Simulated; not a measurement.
# Fe3CoAl4 at 3 levels of theory: results, times and hardware

The system is a crystal of composition Fe3CoAl4. A run at the r²SCAN level (8 atoms, 10×10×10 k mesh) finished in 76 s, on 4 threads of an Intel Xeon Platinum 8375C (Ice Lake). Every run below took under five minutes.

Cell: 8 atoms, space group Im-3m, edges of 4.968 Å, angles of 109.5°, 11.80 Å³ per atom. Single points with forces, stress and populations, computed with an electronic-structure code. Settings: spin-polarised.

| Method | Basis | k mesh | Gap (eV) | Pressure (GPa) | Net moment (μB) | Wall time | Hardware | Notes |
| --- | --- | --- | --- | --- | --- | --- | --- | --- |
| PBE | PAW, 420 eV | 6×6×6 | none | 0.1 | 1.94 | 7.0 s | 4 threads, Intel Xeon Platinum 8375C (Ice Lake) |  |
| PBEsol | PAW, 420 eV | 10×10×10 | none | −5.5 | 1.93 | 3.4 min | 1 thread, Intel Xeon at 2.7 GHz | also bands on a path, DOS and Bader charges |
| r²SCAN | PAW, 500 eV | 10×10×10 | none | −1.0 | 2.76 | 76 s | 4 threads, Intel Xeon Platinum 8375C (Ice Lake) | also bands on a path, DOS, Bader charges and fields on a grid |

No ratio to PBE is drawn for r²SCAN, since the runs differ in settings.

The r²SCAN run was launched with `dft run input.yaml --threads 4 --pin off --max-ram 8192MiB --backend cpu --events-out ev --progress --plain --runs-dir out`.

Each time is the wall time of a single run on a host shared with other jobs, which makes it rough. The program was a development build of December 2026, and later builds may differ in speed. With spin, its times can include a search for a lower state. Some runs may not have reached the lowest state. The results hold for the settings shown, and need not be converged.
